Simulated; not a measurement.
# C2H6CdO2 at 3 levels of theory: results, times and hardware

C2H6CdO2 has 11 atoms, and is taken here with a charge of −1 and with spin multiplicity 2. A run at the PBE0-D4/def2-TZVPD level (248 basis functions) took 8.0 s, on 4 threads of an Arm Neoverse V1, building on an earlier run. Every run below took under a minute.

Neighbour distances: Cd–O 1.98 Å, C–O 1.40 Å, C–H 1.11 Å. Single points, computed with an electronic-structure code. Settings: def2-TZVPD (248 functions); unrestricted; no search from other starts; core potential; started from an earlier run. Each one ran with 4 threads of an Arm Neoverse V1.

| Method | Energy (hartree) | Wall time |
| --- | --- | --- |
| PBE-D4 | −397.85147 | 4.9 s |
| r²SCAN-D4 | −398.03999 | 11 s |
| PBE0-D4 | −397.83985 | 8.0 s |

No ratio to PBE-D4 is drawn for r²SCAN-D4 or PBE0-D4, because of a start from an earlier run. The highest filled level lies above zero in at least one run, where the extra charge is then held only by the finite basis.

The PBE0-D4 run was launched with `dft run in.yaml --threads 4 --pin off --events-out ev --progress --plain --max-ram 3916MiB`.

Times are wall-clock times, each measured once on a shared host, where other jobs can slow it. The times of the program are those of a development build of December 2026. The results hold for the settings shown, and need not be converged.
